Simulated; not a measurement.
What r²SCAN and PBE0 cost for CH4CuNO

CH4CuNO has 8 atoms, and is taken here as neutral and with spin multiplicity 3, which need not be its ground state. A run at the PBE0/def2-TZVPD level (198 basis functions) finished in 25 s, on 2 threads of an Arm Neoverse V2. Every run below took under a minute.

Neighbour distances include: Cu–O 1.84 Å, C–O 1.25 Å, C–N 1.34 Å, Cu–H 1.48 Å. Single point, computed with an electronic-structure code. Settings: def2-TZVPD (198 functions); unrestricted. PBE0 took 25 s on 2 threads of an Arm Neoverse V2. Result: energy −1810.51606 hartree.

Another geometry was used too. Neighbour distances include: Cu–O 1.86 Å, C–O 1.23 Å, C–N 1.34 Å, Cu–H 1.43 Å. Single point, run with an electronic-structure code. Settings: def2-SVP (93 functions); unrestricted; no search from other starts. r²SCAN-D4 took 7.8 s on 2 threads of an Arm Neoverse V2. Result: energy −1810.39074 hartree.

The PBE0/def2-TZVPD run was launched with:
    dft run input.yaml --threads 2 --pin off --max-ram 4350MiB --events-out events.jsonl --progress --plain --runs-dir runs

Times are wall-clock times, each measured once on a shared host, where other jobs can slow it. The program was a development build of December 2026, and later builds may differ in speed. Unless noted, its times include a search for a lower state from other starts. The results hold for the settings shown, and need not be converged.
